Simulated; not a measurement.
# The cost of calculations on Ga4Al32N36

The system is a slab of composition Ga4Al32N36. A run at the HSE06 level (72 atoms, 1×1×1 k mesh) finished in 4.1 min, on one NVIDIA H100 GPU and 2 threads of an AMD EPYC 7R13 (Zen 3). Every run below took under five minutes.

Cell: 72 atoms, edges of 18.729, 18.729 and 15.000 Å, angles of 90°, 90° and 120°. Single point with forces, populations and analysis of states, computed with an electronic-structure code. Settings: plane waves to 420 eV with PAW; a 1×1×1 k mesh; no spin polarisation. HSE06 took 4.1 min on one NVIDIA H100 GPU and 2 threads of an AMD EPYC 7R13 (Zen 3). Result: gap 4.00 eV, largest force 0.139 eV/Å.

Another structure of this composition, at the start: 72 atoms, edges of 18.728, 18.728 and 15.000 Å, angles of 90°, 90° and 120°. Relaxation of the atoms and part of the cell, run with an electronic-structure code. Further output: populations and fields on a grid. Settings: plane waves to 420 eV with PAW; a 1×1×1 k mesh; no spin polarisation. PBEsol took 2.7 min on one NVIDIA H100 GPU and 2 threads of an AMD EPYC 7R13 (Zen 3). Result: gap 2.92 eV.

A busy host probably lengthened the run of PBEsol.

The HSE06 run was launched with `dft run in.yaml --threads 2 --pin off --max-ram 30400MiB --runs-dir r --events-out ev --progress --plain --backend cuda --devices 0, --max-vram 18GiB`.

Each time is the wall time of a single run on a host shared with other jobs, which makes it rough. Other jobs may have used the GPU too. The program was a development build of December 2026, and later builds may differ in speed. Gaps lie between the cell's highest filled and lowest empty level on the k mesh. The results hold for the settings shown, and need not be converged.
